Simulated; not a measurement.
B2NH5: results and run times by method

B2NH5 has 8 atoms, and is taken here with a charge of +1 and with spin multiplicity 2. A run at the CCSD(T)/def2-TZVPP level (163 basis functions) finished in 67 s, on 2 threads of an Arm Neoverse V1. Every run below took under five minutes.

Neighbour distances: B–N 1.39 Å, B–B 1.66 Å, N–H 1.01 Å, B–H 1.20 to 1.21 Å. Single points, computed with an electronic-structure code. Settings: unrestricted. Hardware for each run: 2 threads of an Arm Neoverse V1.

Method     Basis                       Energy (hartree)  Correlation energy (hartree)  Wall time  Notes
PBE-D4     def2-TZVPP (163 functions)  −106.96059        –                             7.5 s
r²SCAN-D4  def2-TZVPP (163 functions)  −107.04899        –                             15 s
B3LYP-D4   def2-TZVPP (163 functions)  −107.13637        –                             9.0 s
PBE0-D4    def2-TZVPP (163 functions)  −106.97468        –                             5.5 s
ωB97M-V    def2-TZVPP (163 functions)  −107.04787        –                             24 s
B2PLYP     def2-TZVPP (163 functions)  −107.01183        –                             12 s       3 frozen orbitals
MP2        def2-QZVPP (321 functions)  −106.81019        −0.37824                      24 s       3 frozen orbitals
CCSD(T)    def2-TZVPP (163 functions)  −106.83832        −0.41160                      67 s       3 frozen orbitals

No ratio to PBE-D4/def2-TZVPP is drawn for the higher levels, because of different settings or searches for a lower state.

The CCSD(T)/def2-TZVPP run was launched with:
    dft run in.yaml --threads 2 --pin off --events-out ev --progress --plain --max-ram 4352MiB

Each time is the wall time of a single run on a host shared with other jobs, which makes it rough. The times of the program are those of a development build of December 2026. Unless noted, its times include a search for a lower state from other starts. The results hold for the settings shown, and need not be converged.
